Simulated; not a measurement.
What PBE and CCSD(T) cost for ZnNH2

ZnNH2 (SMILES [NH-][ZnH]) has 4 atoms, and is taken here with a charge of −1 and with spin multiplicity 1. A run at the CCSD(T)/def2-TZVPPD level (138 basis functions) took 8.0 s, on 2 threads of an Arm Neoverse V1. Every run below took under ten seconds.

Neighbour distances: Zn–N 1.77 Å, Zn–H 1.57 Å, N–H 1.02 Å. Single points, run with an electronic-structure code. Settings: def2-TZVPPD (138 functions). Each one ran with 2 threads of an Arm Neoverse V1.

Method     Energy (hartree)  Correlation energy (hartree)  HOMO–LUMO gap (eV)  Wall time  Notes
PBE-D4     −1835.01676       –                             –                   1.4 s
r²SCAN-D4  −1835.29801       –                             –                   3.2 s
B3LYP-D4   −1835.40208       –                             –                   2.9 s
PBE0-D4    −1835.02241       –                             3.21                2.4 s
ωB97M-V    −1835.21434       –                             –                   7.0 s
CCSD(T)    −1834.11133       −0.76082                      –                   8.0 s      10 frozen orbitals

On like hardware and at like settings, r²SCAN-D4 took about 2.2 times as long as PBE-D4, ωB97M-V about 4.8 times and CCSD(T) about 5.5 times. The highest filled level lies above zero in at least one run, where the extra charge is then held only by the finite basis.

The CCSD(T) run was launched with:
    dft run in.yaml --threads 2 --pin off --events-out ev --progress --plain --max-ram 4352MiB

Each time is the wall time of a single run on a shared host, where other jobs can slow it. The times of the program are those of a development build of December 2026. Unless noted, its times include a search for a lower state from other starts. Results belong to these settings; their convergence is not shown here.
